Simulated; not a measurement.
CH4NSi at 6 levels of theory: results, times and hardware

CH4NSi (SMILES [N]=C[SiH3]) has 7 atoms, and is taken here as neutral and with spin multiplicity 2. A run at the CCSD(T)/def2-TZVPP level (160 basis functions) finished in 50 s, on 2 threads of an AMD EPYC 7B13 (Zen 3). Every run below took under a minute.

Neighbour distances: Si–C 1.90 Å, C–N 1.23 Å, Si–H 1.48 Å, C–H 1.11 Å. Single points, computed with an electronic-structure code. Settings: def2-TZVPP (160 functions); unrestricted. Each run used 2 threads of an AMD EPYC 7B13 (Zen 3).

Method     Energy (hartree)  Correlation energy (hartree)  Wall time  Notes
PBE-D4     −384.45587        –                             1.9 s
r²SCAN-D4  −384.64426        –                             3.8 s
B3LYP-D4   −384.75953        –                             3.0 s
PBE0-D4    −384.48926        –                             2.8 s
ωB97M-V    −384.65863        –                             8.0 s
CCSD(T)    −384.08270        −0.50321                      50 s       7 frozen orbitals

No ratio to PBE-D4 is drawn for the higher levels, because of different settings or searches for a lower state. ⟨S²⟩ of the unrestricted determinant reaches 0.92, against 0.75 for a pure spin state.

The CCSD(T) run was launched with:
    dft run in.yaml --threads 2 --pin off --events-out ev --progress --plain --max-ram 4352MiB

Each time is the wall time of a single run on a shared host, where other jobs can slow it. The program was a development build of December 2026, and later builds may differ in speed. Unless noted, its times include a search for a lower state from other starts. The results hold for the settings shown, and need not be converged.
